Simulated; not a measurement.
CHOSe: results and run times by method

CHOSe has 4 atoms, and is taken here with a charge of +1 and with spin multiplicity 1. A run at the CCSD(T)/def2-TZVPP level (124 basis functions) needed 4.4 s, on 2 threads of an Intel Xeon Platinum 8488C (Sapphire Rapids).

Neighbour distances: C–Se 1.80 Å, C–O 1.12 Å, Se–H 1.48 Å. Single points, run with an electronic-structure code. Settings: def2-TZVPP (124 functions). Each run used 2 threads of an Intel Xeon Platinum 8488C (Sapphire Rapids).

Method     Energy (hartree)  Correlation energy (hartree)  HOMO–LUMO gap (eV)  Wall time  Notes
PBE-D4     −2514.72205       –                             –                   0.65 s
r²SCAN-D4  −2515.12827       –                             –                   1.2 s
B3LYP-D4   −2515.23512       –                             –                   0.95 s
PBE0-D4    −2514.78726       –                             6.30                0.90 s
ωB97M-V    −2515.03194       –                             –                   2.4 s
CCSD(T)    −2513.55665       −0.66306                      –                   4.4 s      11 frozen orbitals

With matching settings and hardware, ωB97M-V took about 2.0 times as long as r²SCAN-D4, and CCSD(T) about 3.7 times. No ratio to r²SCAN-D4 is drawn for B3LYP-D4 or PBE0-D4, because of a very short run.

The CCSD(T) run was launched with:
    dft run in.yaml --threads 2 --pin off --events-out ev --progress --plain --max-ram 4352MiB

Each time is the wall time of a single run on a shared host, where other jobs can slow it. The times of the program are those of a development build of December 2026. Unless noted, its times include a search for a lower state from other starts. Results belong to these settings; their convergence is not shown here.
